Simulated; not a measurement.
# Timings for C4H9F2In: HF and r²SCAN

C4H9F2In (SMILES CC(C)(F)[CH2][InH][F]) has 16 atoms, and is taken here as neutral and with spin multiplicity 1. A run at the r²SCAN-D4/def2-SVP level (155 basis functions) finished in 5.1 s, on 2 threads of an Arm Neoverse V2.

Neighbour distances include: In–F 1.97 Å, In–C 2.23 Å, C–F 1.43 Å, C–C 1.51 to 1.52 Å. Single points, computed with an electronic-structure code. Hardware for each run: 2 threads of an Arm Neoverse V2.

| Method | Basis | Energy (hartree) | HOMO–LUMO gap (eV) | Wall time | Notes |
| --- | --- | --- | --- | --- | --- |
| r²SCAN-D4 | def2-SVP (155 functions) | −547.29930 | 5.27 | 5.1 s | no search from other starts; core potential |
| HF | STO-3G (66 functions) | −6033.83914 | – | 0.86 s |  |

No cost ratio is given, since the runs differ in settings.

The r²SCAN-D4/def2-SVP run was launched with `dft run input.yaml --threads 2 --pin off --max-ram 6090MiB --events-out events.jsonl --progress --plain --runs-dir runs`.

Times are wall-clock times, each measured once on a shared host, where other jobs can slow it. The program was a development build of December 2026, and later builds may differ in speed. Unless noted, its times include a search for a lower state from other starts. The results hold for the settings shown, and need not be converged.
